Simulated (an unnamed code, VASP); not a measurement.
# MgC36O8: PBE and HSE06

The system is a slab of composition MgC36O8. A run at the HSE06 level (45 atoms, 3×3×1 k mesh) took 2.4 min in the unnamed code, on 8 threads of an Arm Neoverse V1.

Cell: 45 atoms, edges of 5.044, 5.044 and 25.084 Å, angles of 90°. Single point, run with the unnamed code. Settings: plane waves to 420 eV with PAW; a 3×3×1 k mesh; no spin polarisation. HSE06 took 2.4 min on 8 threads of an Arm Neoverse V1. Result: no gap.

The cell is the same as above. Single point with forces and stress, computed with VASP 6.6.1. Settings: plane waves to 520 eV with PAW (C, Mg, O); a 4×4×1 k mesh; no spin polarisation; PBE. Result: no gap, largest force 0.333 eV/Å.

The HSE06 run was launched with `dft run input.yaml --threads 8 --pin off --max-ram 23552MiB --backend cpu --events-out ev --progress --plain --runs-dir out`.

Times are wall-clock times, each measured once on a host shared with other jobs, which makes it rough. The times of the unnamed code are those of a development build of December 2026. The results hold for the settings shown, and need not be converged.
